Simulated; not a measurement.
# Timings for C2H6FNS: LDA and B3LYP5

C2H6FNS (SMILES CC(N)(F)S) has 11 atoms, and is taken here as neutral and with spin multiplicity 3, which need not be its ground state. A run at the B3LYP5/ANO-RCC-VTZP level (238 basis functions) took 69 s, on 4 threads of an AMD EPYC 7B13 (Zen 3). Every run below took under five minutes.

Neighbour distances include: C–S 1.83 Å, C–F 1.41 Å, C–N 1.41 Å, C–C 1.51 Å. Single point, run with an electronic-structure code. Settings: ANO-RCC-VTZP (238 functions); restricted open-shell. B3LYP5 took 69 s on 4 threads of an AMD EPYC 7B13 (Zen 3). Result: energy −633.62963 hartree.

Another geometry was used too. Neighbour distances include: C–S 1.83 Å, C–F 1.42 Å, C–N 1.42 Å, C–C 1.60 Å. The geometry need not be a minimum. Single point, run with an electronic-structure code. Settings: def2-TZVP (197 functions); unrestricted. LDA took 2.9 s on 4 threads of an AMD EPYC 7B13 (Zen 3). Result: energy −629.32642 hartree.

The B3LYP5/ANO-RCC-VTZP run was launched with `dft run in.yaml --threads 4 --pin off --events-out ev --progress --plain --max-ram 10444MiB`.

Times are wall-clock times, each measured once on a host shared with other jobs, which makes it rough. The times of the program are those of a development build of December 2026. Unless noted, its times include a search for a lower state from other starts. The results hold for the settings shown, and need not be converged.
